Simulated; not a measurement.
# Timings for C5H6BPS: r²SCAN, CCSD(T) and more

C5H6BPS (SMILES Bc1ccc(S)cp1) has 14 atoms, and is taken here as neutral and with spin multiplicity 1. A run at the CCSD(T)/def2-SVP level (150 basis functions) took 91 s, on 2 threads of an Intel Xeon at 2.5 GHz (Skylake/Cascade Lake).

Neighbour distances include: C–S 1.76 Å, C–P 1.73 to 1.75 Å, C–C 1.38 to 1.41 Å, B–C 1.54 Å. Single points, computed with an electronic-structure code. Each run used 2 threads of an Intel Xeon at 2.5 GHz (Skylake/Cascade Lake).
- MP2 (def2-TZVPP, 354 functions; 16 frozen orbitals): 51 s; energy −957.06109 hartree, correlation energy −1.20610 hartree
- CCSD(T) (def2-SVP, 150 functions; 16 frozen orbitals): 91 s; energy −956.44395 hartree, correlation energy −1.08223 hartree

No ratio is drawn from the two times, since the runs differ in settings.

Another geometry was used too. Neighbour distances include: C–S 1.77 Å, C–P 1.73 to 1.76 Å, C–C 1.38 to 1.40 Å, B–C 1.54 Å. Single point, computed with an electronic-structure code. Settings: def2-SVP (150 functions); no search from other starts. r²SCAN-D4 took 7.5 s on 2 threads of an Intel Xeon at 2.5 GHz (Skylake/Cascade Lake). Result: energy −957.93499 hartree, HOMO–LUMO gap 3.17 eV.

The CCSD(T)/def2-SVP run was launched with `dft run input.yaml --threads 2 --pin off --max-ram 5220MiB --events-out events.jsonl --progress --plain --runs-dir runs`.

Times are wall-clock times, each measured once on a shared host, where other jobs can slow it. The times of the program are those of a development build of December 2026. Unless noted, its times include a search for a lower state from other starts. The results hold for the settings shown, and need not be converged.
